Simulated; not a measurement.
# Si30N2: results and run times by method

The system is a supercell of composition Si30N2 with a charge of +1 per cell. A run at the HSE06 level (32 atoms, 1×1×1 shifted k mesh) finished in 50 s, on 8 threads of an Arm Neoverse V2, building on an earlier run.

Cell: 32 atoms, edges of 9.474 Å, angles of 109.5°, 20.46 Å³ per atom. Single points with forces, computed with an electronic-structure code. Settings: a 1×1×1 shifted k mesh; spin-polarised; total moment held. Each run used 8 threads of an Arm Neoverse V2.

| Method | Basis | Gap (eV) | Largest force (eV/Å) | Net moment (μB) | Wall time | Notes |
| --- | --- | --- | --- | --- | --- | --- |
| PBE | PAW (an earlier set), 550 eV | 0.14 | 0.026 | 1.00 | 9.7 s |  |
| r²SCAN | PAW (an earlier set), 500 eV | 0.22 | 0.080 | 1.00 | 15 s |  |
| HSE06 | PAW (an earlier set), 420 eV | 0.54 | 0.183 | 1.00 | 50 s | started from an earlier run; also populations, field gradients and analysis of states |

No ratio to PBE is drawn for r²SCAN or HSE06, since the runs differ in settings. At one k point in this cell, the results of HSE06 may be off.

The HSE06 run was launched with `dft run input.yaml --threads 8 --pin off --max-ram 18841MiB --backend cpu --events-out ev --progress --plain --runs-dir out`.

Each time is the wall time of a single run on a shared host, where other jobs can slow it. The times of the program are those of a development build of December 2026. With spin, its times can include a search for a lower state. Gaps lie between the cell's highest filled and lowest empty level on the k mesh. The 1×1×1 mesh is coarse, and a denser one would cost more. Results belong to these settings; their convergence is not shown here.
